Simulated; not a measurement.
# The cost of calculations on SiPHO2

SiPHO2 (SMILES O=PO[SiH]) has 5 atoms, and is taken here as neutral and with spin multiplicity 1. A run at the r²SCAN-D4/def2-SVP level (69 basis functions) finished in 1.8 s, on 1 thread of an Arm Neoverse V2. Every run below took under ten seconds.

Neighbour distances: P–O 1.45 to 1.61 Å, Si–O 1.64 Å, Si–H 1.48 Å. Single points, run with an electronic-structure code. Each one ran with 1 thread of an Arm Neoverse V2.

| Method | Basis | Energy (hartree) | Wall time | Notes |
| --- | --- | --- | --- | --- |
| r²SCAN-D4 | def2-SVP (69 functions) | −781.45056 | 1.8 s | no search from other starts |
| HF | STO-3G (29 functions) | −770.69557 | 0.14 s |  |

No cost ratio is given, since the runs differ in settings.

The r²SCAN-D4/def2-SVP run was launched with `dft run input.yaml --threads 1 --pin off --max-ram 2610MiB --events-out events.jsonl --progress --plain --runs-dir runs`.

Each time is the wall time of a single run on a shared host, where other jobs can slow it. The program was a development build of December 2026, and later builds may differ in speed. Unless noted, its times include a search for a lower state from other starts. Results belong to these settings; their convergence is not shown here.
